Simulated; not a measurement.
The cost of calculations on CH6ClGeNO

CH6ClGeNO has 11 atoms, and is taken here with a charge of +1 and with spin multiplicity 2. A run at the CCSD(T)/def2-TZVPP level (267 basis functions) needed 22 s, on one NVIDIA H100 GPU and 2 threads of an AMD EPYC 7R13 (Zen 3). Every run below took under five minutes.

Neighbour distances include: Ge–Cl 2.15 Å, Ge–O 1.76 Å, Ge–N 1.82 Å, C–O 1.41 Å. Single points, computed with an electronic-structure code. Settings: unrestricted.

Method     Basis                       Energy (hartree)  Correlation energy (hartree)  Wall time  Hardware                                            Notes
PBE-D4     def2-TZVPP (267 functions)  −2708.00994       –                             20 s       2 threads, AMD EPYC 7R13 (Zen 3)
r²SCAN-D4  def2-TZVPP (267 functions)  −2708.57571       –                             42 s       2 threads, AMD EPYC 7R13 (Zen 3)
B3LYP-D4   def2-TZVPP (267 functions)  −2708.77142       –                             42 s       2 threads, AMD EPYC 7R13 (Zen 3)
PBE0-D4    def2-TZVPP (267 functions)  −2708.09196       –                             28 s       2 threads, AMD EPYC 7R13 (Zen 3)
ωB97M-V    def2-TZVPP (267 functions)  −2708.47042       –                             1.9 min    2 threads, AMD EPYC 7R13 (Zen 3)
B2PLYP     def2-TZVPP (267 functions)  −2708.05405       –                             60 s       2 threads, AMD EPYC 7R13 (Zen 3)                    17 frozen orbitals
MP2        def2-QZVPP (510 functions)  −2706.77697       −1.33976                      13 s       1 × NVIDIA H100 + 2 threads, AMD EPYC 7R13 (Zen 3)  17 frozen orbitals
CCSD(T)    def2-TZVPP (267 functions)  −2706.47669       −1.10297                      22 s       1 × NVIDIA H100 + 2 threads, AMD EPYC 7R13 (Zen 3)  17 frozen orbitals

No ratio to PBE-D4/def2-TZVPP is drawn for the higher levels, because of different hardware or settings or searches for a lower state.

The CCSD(T)/def2-TZVPP run was launched with:
    dft run in.yaml --threads 2 --pin off --events-out ev --progress --plain --max-ram 31744MiB --backend cuda --devices 0, --max-vram 18GiB

Times are wall-clock times, each measured once on a shared host, where other jobs can slow it. Other jobs may have used the GPU too. The program was a development build of December 2026, and later builds may differ in speed. Unless noted, its times include a search for a lower state from other starts. The results hold for the settings shown, and need not be converged.
